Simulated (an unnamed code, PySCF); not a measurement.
# How long does CCSDT(Q) take for CH4N?

CH4N has 6 atoms, and is taken here with a charge of +1 and with spin multiplicity 3, which need not be its ground state. A run at the CCSDT(Q)/cc-pVDZ level (48 basis functions) finished in 49 s in the unnamed code, on 1 thread of an Arm Neoverse V1.

Neighbour distances: C–N 1.43 Å, N–H 1.02 Å, C–H 1.09 to 1.10 Å. Single points, run with the unnamed code. Settings: cc-pVDZ (48 functions); unrestricted. Each run used 1 thread of an Arm Neoverse V1.

| Method | Energy (hartree) | Correlation energy (hartree) | Wall time | Notes |
| --- | --- | --- | --- | --- |
| LDA | −93.95481 | – | 0.48 s |  |
| PBE | −94.68959 | – | 0.96 s |  |
| r²SCAN | −94.76168 | – | 2.2 s |  |
| HF | −94.26474 | – | 0.24 s |  |
| B3LYP | −94.81383 | – | 1.2 s |  |
| PBE0 | −94.70111 | – | 1.1 s |  |
| ωB97M-V | −94.75554 | – | 4.1 s |  |
| B2PLYP | −94.70780 | – | 1.3 s | 2 frozen orbitals |
| RPA@PBE | −94.69715 | −0.46734 | 1.2 s | 2 frozen orbitals |
| CCSD(T) | −94.55448 | −0.28974 | 1.4 s | 2 frozen orbitals |
| CCSDT(Q) | −94.55583 | −0.29109 | 49 s | 2 frozen orbitals |

No ratio to PBE is drawn for the higher levels, because of searches for a lower state. CCSDT(Q) lies 1.35 millihartree below CCSD(T).

Another geometry was used too. Neighbour distances: C–N 1.43 Å, N–H 1.03 Å, C–H 1.10 to 1.11 Å. Single points, computed with PySCF 2.14.0 (with in-house routines). Settings: ma-def2-TZVP (94 functions); unrestricted.

| Method | Energy (hartree) | Correlation energy (hartree) | Notes |
| --- | --- | --- | --- |
| BP86-D3(BJ) | −94.84696 | – | density fitting |
| HF | −94.29220 | – | density fitting |
| PBE0-D3(BJ) | −94.73217 | – | density fitting |
| MP2 | −94.58846 | −0.29625 | 2 frozen orbitals |
| CCSD(T) | −94.63547 | −0.34326 | 2 frozen orbitals |

No ratio to BP86-D3(BJ) is drawn for PBE0-D3(BJ), MP2 or CCSD(T), because of different hardware or settings or a very short run. MP2 gives 86 % of the correlation energy of CCSD(T).

The CCSDT(Q)/cc-pVDZ run was launched with `dft run in.yaml --threads 1 --pin off --events-out ev --progress --plain --max-ram 2393MiB`.

Each time is the wall time of a single run on a shared host, where other jobs can slow it. The times of the unnamed code are those of a development build of December 2026. Unless noted, its times include a search for a lower state from other starts. Results belong to these settings; their convergence is not shown here.
